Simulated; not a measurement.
C2H6Na2 at 3 levels of theory: results, times and hardware

C2H6Na2 has 10 atoms, and is taken here with a charge of +1 and with spin multiplicity 2. A run at the PBE0-D4/def2-TZVP level (162 basis functions) took 4.8 s, on 4 threads of an Intel Xeon at 2.5 GHz, building on an earlier run.

Neighbour distances: Na–Na 2.68 Å, Na–C 2.47 Å, C–H 1.11 Å. Single points, run with an electronic-structure code. Settings: def2-TZVP (162 functions); unrestricted; no search from other starts; started from an earlier run. Each run used 4 threads of an Intel Xeon at 2.5 GHz.

Method     Energy (hartree)  Wall time
PBE-D4     −403.81582        4.1 s
r²SCAN-D4  −404.05233        7.0 s
PBE0-D4    −403.85258        4.8 s

No ratio to PBE-D4 is drawn for r²SCAN-D4 or PBE0-D4, because of a start from an earlier run.

The PBE0-D4 run was launched with:
    dft run in.yaml --threads 4 --pin off --events-out ev --progress --plain --max-ram 3916MiB

Times are wall-clock times, each measured once on a shared host, where other jobs can slow it. The times of the program are those of a development build of December 2026. The results hold for the settings shown, and need not be converged.
